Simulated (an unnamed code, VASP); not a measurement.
Timings for Al4B4P4N4: PBE, HSE06 and more

The system is an interface cell of composition Al4B4P4N4. A run at the HSE06 level (16 atoms, 6×4×2 k mesh) needed 57 s in the unnamed code, on 4 threads of an Intel Xeon 6975P-C (Granite Rapids).

Cell: 16 atoms, edges of 3.216, 4.548 and 12.579 Å, angles of 90°. Single points with fields on a grid, run with the unnamed code. Settings: no spin polarisation. Each one ran with 4 threads of an Intel Xeon 6975P-C (Granite Rapids).

Method  Basis                         k mesh  Gap (eV)  Largest force (eV/Å)  Wall time  Notes
r²SCAN  PAW (an earlier set), 500 eV  8×6×2   1.28      0.170                 15 s       also forces
HSE06   PAW (an earlier set), 420 eV  6×4×2   1.73      –                     57 s

No cost ratio is given, since the runs differ in settings.

The cell is the same as above. Single points with forces and stress, computed with VASP 6.6.1. Settings: an 8×6×2 k mesh; no spin polarisation.

Method  Basis                      Gap (eV)  Largest force (eV/Å)  Hardware                      Notes
PBE     PAW (Al, B, N, P), 520 eV  0.98      0.022                 1 MPI rank, Intel Xeon
r²SCAN  PAW (Al, B, N, P), 580 eV  1.29      0.223                 1 MPI rank, AMD EPYC (Zen 5)  also fields on a grid

The HSE06 run was launched with:
    dft run input.yaml --threads 4 --pin off --max-ram 10240MiB --backend cpu --events-out ev --progress --plain --runs-dir out

Each time is the wall time of a single run on a host shared with other jobs, which makes it rough. The times of the unnamed code are those of a development build of December 2026. Gaps lie between the cell's highest filled and lowest empty level on the k mesh. The results hold for the settings shown, and need not be converged.
